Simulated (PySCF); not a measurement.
# Timings for C4H6N: BP86 and PBE0

C4H6N (SMILES C[CH+]CC#N) has 11 atoms, and is taken here with a charge of +1 and with spin multiplicity 1. A run at the PBE0-D3(BJ)/def2-TZVP level (191 basis functions) needed 5.4 s in PySCF, on 1 thread of an Arm Neoverse V2.

Neighbour distances: C–N 1.16 Å, C–C 1.43 to 1.45 Å, C–H 1.10 to 1.13 Å. Single points, computed with PySCF 2.14.0 (with in-house routines). Settings: def2-TZVP (191 functions); density fitting. Each run used 1 thread of an Arm Neoverse V2.
- BP86-D3(BJ): 14 s; energy −210.49982 hartree, HOMO–LUMO gap 2.26 eV
- PBE0-D3(BJ): 5.4 s; energy −210.23776 hartree, HOMO–LUMO gap 4.52 eV

At the same numerical settings on the same kind of machine, PBE0-D3(BJ) took about 0.39 times as long as BP86-D3(BJ). A ratio under one can come from fewer iterations or a quieter host.

Times are wall-clock times, each measured once on a host shared with other jobs, which makes it rough. The results hold for the settings shown, and need not be converged.
